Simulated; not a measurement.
# C4H7Cl2FSi: results and run times by method

C4H7Cl2FSi (SMILES FC(Cl)C1C[SiH]1CCl) has 15 atoms, and is taken here as neutral and with spin multiplicity 1. A run at the CCSD(T)/def2-SVP level (159 basis functions) needed 57 s, on 4 threads of an Arm Neoverse V1. Every run below took under a minute.

Neighbour distances include: C–Cl 1.81 to 1.82 Å, Si–C 1.86 to 1.88 Å, C–F 1.37 Å, C–C 1.50 to 1.56 Å. Single points, computed with an electronic-structure code. Each one ran with 4 threads of an Arm Neoverse V1.
- MP2 (def2-TZVPP, 379 functions; 20 frozen orbitals): 16 s; energy −1464.43135 hartree, correlation energy −1.41977 hartree
- CCSD(T) (def2-SVP, 159 functions; 20 frozen orbitals): 57 s; energy −1463.50330 hartree, correlation energy −1.20982 hartree

No cost ratio is given, since the runs differ in settings.

Another geometry was used too. Neighbour distances include: C–Cl 1.79 to 1.80 Å, Si–C 1.88 to 1.90 Å, C–F 1.36 Å, C–C 1.49 to 1.54 Å. Single point, computed with an electronic-structure code. Settings: def2-SVP (159 functions); no search from other starts. r²SCAN-D4 took 3.6 s on 4 threads of an Arm Neoverse V1. Result: energy −1465.54625 hartree.

The CCSD(T)/def2-SVP run was launched with `dft run input.yaml --threads 4 --pin off --max-ram 7830MiB --events-out events.jsonl --progress --plain --runs-dir runs`.

Times are wall-clock times, each measured once on a host shared with other jobs, which makes it rough. The times of the program are those of a development build of December 2026. Unless noted, its times include a search for a lower state from other starts. The results hold for the settings shown, and need not be converged.
